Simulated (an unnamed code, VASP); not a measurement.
# What r²SCAN cost for Zr17N8O21

The system is an interface cell of composition Zr17N8O21. A relaxation of the atoms at the r²SCAN+rVV10 level (46 atoms, 9×9×1 k mesh) finished in 37 s in the unnamed code, on one NVIDIA H100 GPU and 5 threads of an AMD EPYC 7R13 (Zen 3).

Starting cell: 46 atoms, edges of 6.220, 6.220 and 27.045 Å, angles of 90°, 90° and 120°. Relaxation of the atoms, computed with the unnamed code. Settings: plane waves to 500 eV with PAW (an earlier set); a 9×9×1 k mesh; no spin polarisation. r²SCAN+rVV10 took 37 s on one NVIDIA H100 GPU and 5 threads of an AMD EPYC 7R13 (Zen 3). Result: no gap.

Another structure of this composition: 46 atoms, edges of 6.266, 6.266 and 27.125 Å, angles of 90°, 90° and 120°. Single point with forces and stress, run with VASP 6.6.1. Settings: plane waves to 520 eV with PAW (N, O, Zr_sv); a 4×4×1 k mesh; no spin polarisation; PBE. Result: gap 0.27 eV, largest force 0.054 eV/Å.

Each time is the wall time of a single run on a shared host, where other jobs can slow it. Other jobs may have used the GPU too. The times of the unnamed code are those of a development build of December 2026. Gaps lie between the cell's highest filled and lowest empty level on the k mesh. The results hold for the settings shown, and need not be converged.
